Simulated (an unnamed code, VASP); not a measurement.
# How long does r²SCANh take for Zn15S16?

The system is a supercell of composition Zn15S16 with a charge of −2 per cell. A run at the r²SCANh level (31 atoms, 1×1×1 k mesh) finished in 19 min in VASP, with 1 MPI rank on an Intel Xeon.

Cell: 31 atoms, edges of 9.429 Å, angles of 109.5°, 20.81 Å³ per atom. Single points with forces, run with the unnamed code. Settings: no spin polarisation.

| Method | Basis | k mesh | Gap (eV) | Largest force (eV/Å) | Hardware |
| --- | --- | --- | --- | --- | --- |
| LDA | PAW (an earlier set), 420 eV | 1×1×1 shifted | 3.18 | 0.296 | 8 threads, Intel Xeon Platinum 8259CL (Cascade Lake) |
| PBE | PAW (an earlier set), 420 eV | 2×2×2 shifted | 3.25 | 0.045 | 8 threads, Intel Xeon Platinum 8259CL (Cascade Lake) |
| r²SCAN | PAW (an earlier set), 500 eV | 1×1×1 shifted | 3.89 | 0.174 | 8 threads, Intel Xeon Platinum 8259CL (Cascade Lake) |
| r²SCAN | PAW (an earlier set), 500 eV | 1×1×1 shifted | 3.89 | 0.174 | 1 × NVIDIA H100 + 2 threads, AMD EPYC 7R13 (Zen 3) |

No ratio to PBE is drawn for r²SCAN (CPU) or r²SCAN (GPU), since the runs differ in hardware or settings. A busy host probably lengthened the run of r²SCAN (GPU).

Cell: 31 atoms, edges of 9.429 Å, angles of 109.5°, 20.81 Å³ per atom. Its atoms' positions may differ from those above. Single points with forces and stress, computed with VASP 6.6.1. Settings: a 1×1×1 k mesh; no spin polarisation. Hardware for each run: 1 MPI rank on an Intel Xeon.

| Method | Basis | Largest force (eV/Å) | Wall time | Notes |
| --- | --- | --- | --- | --- |
| PBE | PAW (S, Zn), 400 eV | 0.019 | 2.1 min |  |
| r²SCANh | PAW (S, Zn), 440 eV | 0.191 | 19 min | PRECFOCK = Fast |

No ratio is drawn from the two times, since the runs differ in settings. The time of r²SCANh includes a first step with PBE, which took 2.5 min.

Another structure of this composition, at the start: 31 atoms, edges of 9.333 Å, angles of 109.5°, 20.19 Å³ per atom. Relaxation of the atoms, run with the unnamed code. Further output: populations and fields on a grid. Settings: plane waves to 500 eV with PAW; a 2×2×2 shifted k mesh; spin-polarised; r²SCAN on 8 threads of an Intel Xeon at 2.1 GHz (Emerald Rapids). Result: gap 3.90 eV.

Each step of the r²SCANh run was launched with `mpirun -np 1 vasp_gam > vasp.out`.

Each time is the wall time of a single run on a host shared with other jobs, which makes it rough. Gaps lie between the cell's highest filled and lowest empty level on the k mesh. The 1×1×1 mesh is coarse, and a denser one would cost more. Some runs may not have reached the lowest state. The results hold for the settings shown, and need not be converged.
